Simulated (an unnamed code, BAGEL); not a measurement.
How long does PBE0 take for SiNH4O2F?

SiNH4O2F has 9 atoms, and is taken here with a charge of +1 and with spin multiplicity 2. A run at the PBE0/def2-TZVPD level (236 basis functions) needed 24 s in the unnamed code, on 1 thread of an Intel Xeon Platinum 8488C (Sapphire Rapids).

Neighbour distances include: Si–F 1.61 Å, Si–O 1.65 Å, Si–N 1.71 Å, O–H 0.97 Å. Single point, run with the unnamed code. Settings: def2-TZVPD (236 functions); unrestricted. PBE0 took 24 s on 1 thread of an Intel Xeon Platinum 8488C (Sapphire Rapids). Result: energy −596.48551 hartree.

Another geometry was used too. Neighbour distances include: Si–F 1.59 Å, Si–O 1.63 Å, Si–N 1.69 Å, O–H 0.96 Å. Single point, run with BAGEL 1.2.2. Settings: cc-pVDZ (94 functions); unrestricted; density fitting with qzvpp-jkfit. HF took 3.9 s on 1 thread of an Arm Neoverse V1. Result: energy −594.74032 hartree.

The PBE0/def2-TZVPD run was launched with:
    dft run input.yaml --threads 1 --pin off --max-ram 2610MiB --events-out events.jsonl --progress --plain --runs-dir runs

Each time is the wall time of a single run on a shared host, where other jobs can slow it. The unnamed code was a development build of December 2026, and later builds may differ in speed. Unless noted, its times include a search for a lower state from other starts. Results belong to these settings; their convergence is not shown here.
